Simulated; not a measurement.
# What HF and r²SCAN cost for CInOSi

CInOSi has 4 atoms, and is taken here as neutral and with spin multiplicity 2. A run at the r²SCAN-D4/def2-SVP level (72 basis functions) took 3.9 s, on 1 thread of an Intel Xeon 6975P-C (Granite Rapids).

Neighbour distances: In–Si 2.74 Å, In–O 2.20 Å, Si–C 1.88 Å, C–O 1.30 Å. Single points, run with an electronic-structure code. Settings: unrestricted. Hardware for each run: 1 thread of an Intel Xeon 6975P-C (Granite Rapids).
- r²SCAN-D4 (def2-SVP, 72 functions; no search from other starts; core potential): 3.9 s; energy −592.64403 hartree
- HF (STO-3G, 46 functions): 7.5 s; energy −6079.54809 hartree

No cost ratio is given, since the runs differ in settings. ⟨S²⟩ of the unrestricted determinant reaches 1.52, against 0.75 for a pure spin state.

The r²SCAN-D4/def2-SVP run was launched with `dft run input.yaml --threads 1 --pin off --max-ram 2610MiB --events-out events.jsonl --progress --plain --runs-dir runs`.

Times are wall-clock times, each measured once on a host shared with other jobs, which makes it rough. The times of the program are those of a development build of December 2026. Unless noted, its times include a search for a lower state from other starts. The results hold for the settings shown, and need not be converged.
